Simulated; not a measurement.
# The cost of calculations on C5H3ClN2

C5H3ClN2 (SMILES C#Cn1cnc(Cl)c1) has 11 atoms, and is taken here as neutral and with spin multiplicity 1. A run at the r²SCAN-D4/def2-SVP level (131 basis functions) finished in 1.5 s, on 2 threads of an Intel Xeon 6975P-C (Granite Rapids).

Neighbour distances: C–Cl 1.70 Å, C–N 1.30 to 1.37 Å, C–C 1.20 to 1.37 Å, C–H 1.05 to 1.07 Å. Single points, run with an electronic-structure code. Each one ran with 2 threads of an Intel Xeon 6975P-C (Granite Rapids).
- r²SCAN-D4 (def2-SVP, 131 functions; no search from other starts): 1.5 s; energy −761.37644 hartree, HOMO–LUMO gap 4.54 eV
- HF (STO-3G, 47 functions): 0.22 s; energy −750.69478 hartree

No cost ratio is given, since the runs differ in settings.

The r²SCAN-D4/def2-SVP run was launched with `dft run input.yaml --threads 2 --pin off --max-ram 5220MiB --events-out events.jsonl --progress --plain --runs-dir runs`.

Each time is the wall time of a single run on a shared host, where other jobs can slow it. The times of the program are those of a development build of December 2026. Unless noted, its times include a search for a lower state from other starts. The results hold for the settings shown, and need not be converged.
